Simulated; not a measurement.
# What PBE and r²SCAN cost for ReN3H12O3Cl4

The system is a periodic cell of composition ReN3H12O3Cl4. A run at the r²SCAN level (46 atoms, 3×3×3 k mesh) took 3.5 min, on 1 thread of an Arm Neoverse V2. Every run below took under five minutes.

Cell: 46 atoms, edges of 9.331, 9.331 and 7.883 Å, angles of 90°, 90° and 120°, 12.92 Å³ per atom. Single points with forces, stress, populations and field gradients, run with an electronic-structure code. Settings: a 3×3×3 k mesh; no spin polarisation. Each run used 1 thread of an Arm Neoverse V2.
- PBE (plane waves to 420 eV with PAW; also fields on a grid): 2.1 min; gap 2.58 eV, pressure −0.8 GPa, largest force 0.902 eV/Å
- r²SCAN (plane waves to 500 eV with PAW): 3.5 min; gap 2.81 eV, pressure −3.3 GPa, largest force 1.682 eV/Å

No cost ratio is given, since the runs differ in settings. The forces show that the atoms are well away from equilibrium.

The r²SCAN run was launched with `dft run input.yaml --threads 1 --pin off --max-ram 2560MiB --backend cpu --events-out ev --progress --plain --runs-dir out`.

Each time is the wall time of a single run on a shared host, where other jobs can slow it. The times of the program are those of a development build of December 2026. Gaps are read on the k mesh, which can miss the band edges. Results belong to these settings; their convergence is not shown here.
